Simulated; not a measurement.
# LiH2: results and run times by method

The system is a crystal of composition LiH2. A run at the HSE06 level (6 atoms, 6×6×4 k mesh) needed 2.9 min, on 1 thread of an Intel Xeon 6975P-C (Granite Rapids). Every run below took under five minutes.

Cell: 6 atoms, space group C2/m, edges of 2.783, 2.783 and 7.644 Å, angles of 94.6°, 94.6° and 90.1°, 9.81 Å³ per atom. Single points, run with an electronic-structure code. Settings: no spin polarisation. Hardware for each run: 1 thread of an Intel Xeon 6975P-C (Granite Rapids).

| Method | Basis | k mesh | Gap (eV) | Pressure (GPa) | Largest force (eV/Å) | Wall time | Notes |
| --- | --- | --- | --- | --- | --- | --- | --- |
| PBE | PAW, 420 eV | 10×10×4 | 2.04 | – | – | 3.6 s | started from an earlier run; also bands on a path |
| r²SCAN | PAW, 500 eV | 10×10×4 | 2.50 | – | – | 4.4 s | started from an earlier run; also analysis of states |
| HSE06 | PAW, 420 eV | 6×6×4 | 2.97 | −0.4 | 0.205 | 2.9 min | also forces, stress, bands on a path, DOS, populations and fields on a grid |

No ratio to PBE is drawn for r²SCAN or HSE06, since the runs differ in settings.

The HSE06 run was launched with `dft run input.yaml --threads 1 --pin off --max-ram 2560MiB --backend cpu --events-out ev --progress --plain --runs-dir out`.

Each time is the wall time of a single run on a host shared with other jobs, which makes it rough. The program was a development build of December 2026, and later builds may differ in speed. Gaps are read on the k mesh, which can miss the band edges. Results belong to these settings; their convergence is not shown here.
